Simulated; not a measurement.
# GaSeF at 2 levels of theory: results, times and hardware

The system is a crystal of composition GaSeF. A run at the r²SCAN level (3 atoms, 12×12×12 k mesh) needed 73 s, on 1 thread of an Arm Neoverse V1. Every run below took under five minutes.

Cell: 3 atoms, space group R3m, edges of 6.554 Å, angles of 34.1°, 26.32 Å³ per atom. Single points with forces and stress, computed with an electronic-structure code. Settings: a 12×12×12 k mesh; no spin polarisation. Hardware for each run: 1 thread of an Arm Neoverse V1.
- PBE (plane waves to 420 eV with PAW; also bands on a path, DOS, Bader charges, populations and fields on a grid): 3.0 min; gap 2.40 eV, pressure 0.0 GPa, largest force 0.003 eV/Å
- r²SCAN (plane waves to 500 eV with PAW): 73 s; gap 2.92 eV, pressure −2.2 GPa, largest force 0.596 eV/Å

No cost ratio is given, since the runs differ in settings.

The r²SCAN run was launched with `dft run input.yaml --threads 1 --pin off --max-ram 2560MiB --backend cpu --events-out ev --progress --plain --runs-dir out`.

Each time is the wall time of a single run on a host shared with other jobs, which makes it rough. The times of the program are those of a development build of December 2026. Gaps are read on the k mesh, which can miss the band edges. The results hold for the settings shown, and need not be converged.
